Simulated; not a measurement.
# What HF and r²SCAN cost for CHSeSi2

CHSeSi2 (SMILES C1=[Se+2]=[Si]=[Si-]1) has 5 atoms, and is taken here with a charge of +1 and with spin multiplicity 1. A run at the r²SCAN-D4/def2-SVP level (87 basis functions) took 1.5 s, on 2 threads of an Arm Neoverse V2.

Neighbour distances include: Si–Se 2.30 Å, C–Se 1.87 Å, Si–Si 2.47 Å, Si–C 1.82 Å. Single points, computed with an electronic-structure code. Each run used 2 threads of an Arm Neoverse V2.

| Method | Basis | Energy (hartree) | Wall time | Notes |
| --- | --- | --- | --- | --- |
| r²SCAN-D4 | def2-SVP (87 functions) | −3018.31503 | 1.5 s | no search from other starts |
| HF | STO-3G (42 functions) | −2982.49620 | 0.18 s |  |

No ratio is drawn from the two times, since the runs differ in settings.

The r²SCAN-D4/def2-SVP run was launched with `dft run input.yaml --threads 2 --pin off --max-ram 4350MiB --events-out events.jsonl --progress --plain --runs-dir runs`.

Times are wall-clock times, each measured once on a host shared with other jobs, which makes it rough. The times of the program are those of a development build of December 2026. Unless noted, its times include a search for a lower state from other starts. Results belong to these settings; their convergence is not shown here.
